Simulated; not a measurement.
# What HF and r²SCAN cost for CH5AgFNSi

CH5AgFNSi (SMILES FCN[SiH2][Ag]) has 10 atoms, and is taken here as neutral and with spin multiplicity 1. A run at the r²SCAN-D4/def2-SVP level (116 basis functions) needed 2.7 s, on 2 threads of an Arm Neoverse V2. Every run below took under ten seconds.

Neighbour distances include: Ag–Si 2.48 Å, Si–N 1.77 Å, C–F 1.41 Å, C–N 1.39 Å. Single points, run with an electronic-structure code. Each run used 2 threads of an Arm Neoverse V2.
- r²SCAN-D4 (def2-SVP, 116 functions; no search from other starts; core potential): 2.7 s; energy −631.85776 hartree
- HF (STO-3G, 56 functions): 0.95 s; energy −5624.20145 hartree

No cost ratio is given, since the runs differ in settings.

The r²SCAN-D4/def2-SVP run was launched with `dft run input.yaml --threads 2 --pin off --max-ram 4350MiB --events-out events.jsonl --progress --plain --runs-dir runs`.

Times are wall-clock times, each measured once on a host shared with other jobs, which makes it rough. The times of the program are those of a development build of December 2026. Unless noted, its times include a search for a lower state from other starts. The results hold for the settings shown, and need not be converged.
